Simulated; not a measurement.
# Hf7SnO16: results and run times by method

The system is a periodic cell of composition Hf7SnO16. A relaxation of cell and atoms at the r²SCAN level (24 atoms, 4×6×6 k mesh) finished in 6.5 min, on 8 threads of an Intel Xeon 6975P-C (Granite Rapids). Every run below took under ten minutes.

Starting cell: 24 atoms, space group P222, edges of 10.064, 5.032 and 5.172 Å, angles of 90°, 10.91 Å³ per atom. Relaxations of cell and atoms, computed with an electronic-structure code. Settings: no spin polarisation.
- PBE (plane waves to 420 eV with PAW (an earlier set); 2×4×4 mesh): 1.7 min on 8 threads of an Intel Xeon Platinum 8259CL (Cascade Lake); relaxed volume 11.41 Å³/atom, gap 3.61 eV
- PBEsol (plane waves to 420 eV with PAW (an earlier set); 4×6×6 mesh): 7.2 min on 8 threads of an Intel Xeon Platinum 8259CL (Cascade Lake); relaxed volume 10.96 Å³/atom, gap 3.90 eV
- r²SCAN (plane waves to 500 eV with PAW (an earlier set); 4×6×6 mesh): 6.5 min on 8 threads of an Intel Xeon 6975P-C (Granite Rapids); relaxed volume 11.11 Å³/atom, gap 4.48 eV

No ratio to PBE is drawn for r²SCAN, since the runs differ in hardware and settings.

The r²SCAN run was launched with `dft run input.yaml --threads 8 --pin off --max-ram 24576MiB --backend cpu --events-out ev --progress --plain --runs-dir out`.

Times are wall-clock times, each measured once on a host shared with other jobs, which makes it rough. The program was a development build of December 2026, and later builds may differ in speed. Gaps are read on the k mesh, which can miss the band edges. Results belong to these settings; their convergence is not shown here.
